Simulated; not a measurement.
# C5H7FN2 at 2 levels of theory: results, times and hardware

C5H7FN2 (SMILES Cc1cc(CF)[nH]n1) has 15 atoms, and is taken here as neutral and with spin multiplicity 1. A run at the r²SCAN-D4/def2-SVP level (147 basis functions) took 1.6 s, on 4 threads of an Arm Neoverse V2. Every run below took under ten seconds.

Neighbour distances include: C–F 1.37 Å, N–N 1.33 Å, C–N 1.32 to 1.35 Å, C–C 1.38 to 1.49 Å. Single points, computed with an electronic-structure code. Each run used 4 threads of an Arm Neoverse V2.
- r²SCAN-D4 (def2-SVP, 147 functions; no search from other starts): 1.6 s; energy −403.55329 hartree
- HF (STO-3G, 47 functions): 0.16 s; energy −396.58651 hartree

No cost ratio is given, since the runs differ in settings.

The r²SCAN-D4/def2-SVP run was launched with `dft run input.yaml --threads 4 --pin off --max-ram 7830MiB --events-out events.jsonl --progress --plain --runs-dir runs`.

Each time is the wall time of a single run on a host shared with other jobs, which makes it rough. The program was a development build of December 2026, and later builds may differ in speed. Unless noted, its times include a search for a lower state from other starts. The results hold for the settings shown, and need not be converged.
